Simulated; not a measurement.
# What PBE0 and CCSD(T) cost for CHClGeIn

CHClGeIn has 5 atoms, and is taken here as neutral and with spin multiplicity 2. A run at the CCSD(T)/def2-SVP level (95 basis functions) finished in 21 s, on 2 threads of an Intel Xeon 6975P-C (Granite Rapids).

Neighbour distances include: In–Ge 3.25 Å, In–Cl 2.76 Å, In–C 2.21 Å, Ge–Cl 2.41 Å. Single points, run with an electronic-structure code. Settings: unrestricted; core potential. Each one ran with 2 threads of an Intel Xeon 6975P-C (Granite Rapids).
- PBE0 (def2-TZVPD, 202 functions; also forces): 11 s; energy −2765.61486 hartree, dipole 2.19 D
- MP2 (def2-TZVPP, 185 functions; 19 frozen orbitals): 22 s; energy −2763.38759 hartree, correlation energy −0.83576 hartree
- CCSD(T) (def2-SVP, 95 functions; 19 frozen orbitals): 21 s; energy −2762.66731 hartree, correlation energy −0.58693 hartree

No ratio to PBE0/def2-TZVPD is drawn for MP2/def2-TZVPP or CCSD(T)/def2-SVP, since the runs differ in settings. ⟨S²⟩ of the unrestricted determinant reaches 1.00, against 0.75 for a pure spin state.

The CCSD(T)/def2-SVP run was launched with `dft run input.yaml --threads 2 --pin off --max-ram 4350MiB --events-out events.jsonl --progress --plain --runs-dir runs`.

Each time is the wall time of a single run on a host shared with other jobs, which makes it rough. The program was a development build of December 2026, and later builds may differ in speed. Unless noted, its times include a search for a lower state from other starts. Results belong to these settings; their convergence is not shown here.
